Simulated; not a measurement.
# What PBE and HSE06 cost for MgZn15O15

The system is a supercell of composition MgZn15O15. A run at the HSE06 level (31 atoms, 1×1×1 shifted k mesh) needed 58 s, on 8 threads of an Intel Xeon at 2.5 GHz (Skylake/Cascade Lake). Every run below took under a minute.

Cell: 31 atoms, edges of 6.560, 6.560 and 10.588 Å, angles of 90°, 90° and 120°, 12.73 Å³ per atom. Single points with forces, run with an electronic-structure code. Settings: no spin polarisation. Each one ran with 8 threads of an Intel Xeon at 2.5 GHz (Skylake/Cascade Lake).
- LDA (plane waves to 420 eV with PAW (an earlier set); 1×1×1 shifted mesh): 5.7 s; gap 2.50 eV, largest force 0.378 eV/Å
- PBE (plane waves to 420 eV with PAW (an earlier set); 2×2×2 shifted mesh): 13 s; gap 1.97 eV, largest force 0.160 eV/Å
- r²SCAN (plane waves to 500 eV with PAW (an earlier set); 1×1×1 shifted mesh): 11 s; gap 2.95 eV, largest force 0.190 eV/Å
- HSE06 (plane waves to 420 eV with PAW (an earlier set); 1×1×1 shifted mesh): 58 s; gap 3.76 eV, largest force 0.388 eV/Å

On like hardware and at like settings, HSE06 took about 10 times as long as LDA. No ratio to LDA is drawn for r²SCAN, since the runs differ in settings. The gap is 1.26 eV wider with HSE06 than with LDA. At one k point in this cell, the results of HSE06 may be off.

The HSE06 run was launched with `dft run input.yaml --threads 8 --pin off --max-ram 19783MiB --backend cpu --events-out ev --progress --plain --runs-dir out`.

Times are wall-clock times, each measured once on a shared host, where other jobs can slow it. The times of the program are those of a development build of December 2026. Gaps lie between the cell's highest filled and lowest empty level on the k mesh. The 1×1×1 mesh is coarse, and a denser one would cost more. Results belong to these settings; their convergence is not shown here.
